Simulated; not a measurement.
# How long does PBE0 take for AsO2?

The system is a periodic cell of composition AsO2. A run at the PBE0 level (24 atoms, 2×4×2 k mesh) finished in 2.6 min, on 6 threads of an AMD EPYC 9R14 (Zen 4).

Starting cell: 24 atoms, space group Pnma, edges of 8.597, 5.235 and 7.269 Å, angles of 90°, 13.63 Å³ per atom. Relaxations of cell and atoms, run with an electronic-structure code. Settings: no spin polarisation.

| Method | Basis | k mesh | Relaxed volume (Å³/atom) | Gap (eV) | Wall time | Hardware |
| --- | --- | --- | --- | --- | --- | --- |
| PBE | PAW, 420 eV | 2×4×4 | 15.17 | 3.52 | 22 min | 1 thread, Intel Xeon at 2.5 GHz (Skylake/Cascade Lake) |
| r²SCAN | PAW (an earlier set), 500 eV | 4×4×4 | 13.94 | 4.51 | 1.8 min | 6 threads, AMD EPYC 9R14 (Zen 4) |

No ratio is drawn from the two times, since the runs differ in hardware and settings.

Another cell: 24 atoms, space group Pnma, edges of 8.680, 5.245 and 7.352 Å, angles of 90°, 13.94 Å³ per atom. Single point with forces, stress, DOS, Bader charges, populations and fields on a grid, computed with an electronic-structure code. Settings: plane waves to 420 eV with PAW (an earlier set); a 2×4×2 k mesh; no spin polarisation. PBE0 took 2.6 min on 6 threads of an AMD EPYC 9R14 (Zen 4). Result: gap 6.30 eV, pressure −0.8 GPa, largest force 0.316 eV/Å.

The PBE0 run was launched with `dft run input.yaml --threads 6 --pin off --max-ram 14336MiB --backend cpu --events-out ev --progress --plain --runs-dir out`.

Times are wall-clock times, each measured once on a host shared with other jobs, which makes it rough. The times of the program are those of a development build of December 2026. Gaps are read on the k mesh, which can miss the band edges. The results hold for the settings shown, and need not be converged.
